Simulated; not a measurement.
# What PBE and CCSDT(Q) cost for CHGeSi

CHGeSi has 4 atoms, and is taken here with a charge of +1 and with spin multiplicity 3, which need not be its ground state. A run at the CCSDT(Q)/cc-pVDZ level (64 basis functions) needed 1.9 min, on 1 thread of an Arm Neoverse V1. Every run below took under five minutes.

Neighbour distances: Ge–Si 2.33 Å, Ge–C 2.08 Å, Si–C 1.78 Å, Si–H 1.50 Å. Single points, computed with an electronic-structure code. Each one ran with 1 thread of an Arm Neoverse V1.

| Method | Basis | Energy (hartree) | Correlation energy (hartree) | Wall time | Notes |
| --- | --- | --- | --- | --- | --- |
| PBE | cc-pVDZ (64 functions) | −2404.19439 | – | 8.0 s | unrestricted |
| revPBE | cc-pVDZ (64 functions) | −2404.48411 | – | 7.5 s | unrestricted |
| r²SCAN | cc-pVDZ (64 functions) | −2404.63793 | – | 20 s | unrestricted; also forces |
| HF | cc-pVDZ (64 functions) | −2402.28677 | – | 5.5 s | unrestricted |
| B3LYP | cc-pVDZ (64 functions) | −2404.76091 | – | 4.4 s | unrestricted |
| PBE0 | cc-pVDZ (64 functions) | −2404.26581 | – | 6.0 s | unrestricted; also forces |
| r²SCANh | cc-pVDZ (64 functions) | −2404.62440 | – | 13 s | unrestricted |
| B2PLYP | cc-pVDZ (64 functions) | −2404.11778 | – | 17 s | 20 frozen orbitals; unrestricted |
| MP2 | cc-pVDZ (64 functions) | −2402.51297 | −0.22628 | 11 s | 20 frozen orbitals; unrestricted; density fitting; also forces |
| RPA@PBE | cc-pVDZ (64 functions) | −2402.70060 | −0.46423 | 14 s | 20 frozen orbitals; unrestricted |
| MRCISD+Q(12,8) | STO-3G (33 functions) | −2375.12038 | – | 5.5 s | frozen core; restricted open-shell |
| BCCD(T) | cc-pVDZ (64 functions) | −2402.57981 | −0.31267 | 39 s | 20 frozen orbitals; restricted open-shell |
| CCSDT | 6-31G (53 functions) | −2402.10132 | −0.21774 | 11 s | 20 frozen orbitals; restricted open-shell; no search from other starts |
| CCSDT(Q) | cc-pVDZ (64 functions) | −2402.58360 | −0.29682 | 1.9 min | 20 frozen orbitals; unrestricted |

No ratio to PBE/cc-pVDZ is drawn for the higher levels, because of different settings or searches for a lower state. ⟨S²⟩ of the unrestricted determinant reaches 2.38, against 2.00 for a pure spin state. The T1 diagnostic reaches 0.077, so coupled cluster is less dependable here than usual.

The CCSDT(Q)/cc-pVDZ run was launched with `dft run in.yaml --threads 1 --pin off --events-out ev --progress --plain --max-ram 2393MiB`.

Each time is the wall time of a single run on a shared host, where other jobs can slow it. The program was a development build of December 2026, and later builds may differ in speed. Unless noted, its times include a search for a lower state from other starts. The results hold for the settings shown, and need not be converged.
